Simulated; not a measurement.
# The cost of calculations on CH4Br2Si

CH4Br2Si (SMILES [SiH3]C(Br)Br) has 8 atoms, and is taken here as neutral and with spin multiplicity 1. A run at the CCSD(T)/def2-TZVPP level (225 basis functions) needed 3.4 min, on 4 threads of an Arm Neoverse V1.

Neighbour distances: C–Br 1.94 Å, Si–C 1.89 Å, Si–H 1.48 Å, C–H 1.09 Å. Single points, run with an electronic-structure code. Each run used 4 threads of an Arm Neoverse V1.

| Method | Basis | Energy (hartree) | Correlation energy (hartree) | HOMO–LUMO gap (eV) | Dipole (D) | Wall time | Notes |
| --- | --- | --- | --- | --- | --- | --- | --- |
| PBE-D4 | def2-TZVPP (225 functions) | −5477.35714 | – | 4.51 | 1.28 | 2.7 s | also forces |
| r²SCAN-D4 | def2-TZVPP (225 functions) | −5478.25003 | – | 4.96 | 1.41 | 6.0 s | also forces |
| PBE0-D4 | def2-TZVPP (225 functions) | −5477.56946 | – | 6.72 | – | 3.9 s |  |
| ωB97M-V | def2-TZVPP (225 functions) | −5477.99596 | – | 10.94 | 1.39 | 15 s | also forces |
| ωB97X-V | def2-TZVPP (225 functions) | −5477.80376 | – | 11.25 | – | 11 s |  |
| B2PLYP | def2-TZVPP (225 functions) | −5477.40419 | – | – | – | 7.5 s | 24 frozen orbitals |
| MP2 | def2-QZVPP (425 functions) | −5475.59554 | −1.51136 | – | – | 25 s | 24 frozen orbitals |
| CCSD(T) | def2-TZVPP (225 functions) | −5474.89724 | −0.92266 | – | – | 3.4 min | 24 frozen orbitals |

On like hardware and at like settings, r²SCAN-D4/def2-TZVPP took about 2.2 times as long as PBE-D4/def2-TZVPP, and ωB97M-V/def2-TZVPP about 5.5 times. No ratio to PBE-D4/def2-TZVPP is drawn for the other higher levels, since the runs differ in settings.

The CCSD(T)/def2-TZVPP run was launched with `dft run in.yaml --threads 4 --pin off --events-out ev --progress --plain --max-ram 10444MiB`.

Each time is the wall time of a single run on a shared host, where other jobs can slow it. The times of the program are those of a development build of December 2026. Unless noted, its times include a search for a lower state from other starts. Results belong to these settings; their convergence is not shown here.
